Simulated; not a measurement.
# The cost of calculations on C48H7Br

The system is a slab of composition C48H7Br. A run at the HSE06 level (56 atoms, 2×2×1 k mesh) needed 3.3 min, on 7 threads of an Arm Neoverse V2. Every run below took under five minutes.

Starting cell: 56 atoms, edges of 5.026, 5.026 and 26.272 Å, angles of 90°, 90° and 120°. Relaxation of the atoms, run with an electronic-structure code. Further output: populations. Settings: plane waves to 420 eV with PAW; a 3×3×1 k mesh; no spin polarisation. PBEsol took 1.9 min on 7 threads of an Arm Neoverse V2. Result: gap 2.66 eV.

Cell: 56 atoms, edges of 5.026, 5.026 and 26.272 Å, angles of 90°, 90° and 120°. Its atoms' positions may differ from those above. Single point with forces, populations and analysis of states, computed with an electronic-structure code. Settings: plane waves to 420 eV with PAW; a 2×2×1 k mesh; no spin polarisation. HSE06 took 3.3 min on 7 threads of an Arm Neoverse V2. Result: gap 3.72 eV, largest force 0.454 eV/Å.

Each time is the wall time of a single run on a host shared with other jobs, which makes it rough. The times of the program are those of a development build of December 2026. Gaps lie between the cell's highest filled and lowest empty level on the k mesh. The 2×2×1 mesh is coarse, and a denser one would cost more. Results belong to these settings; their convergence is not shown here.
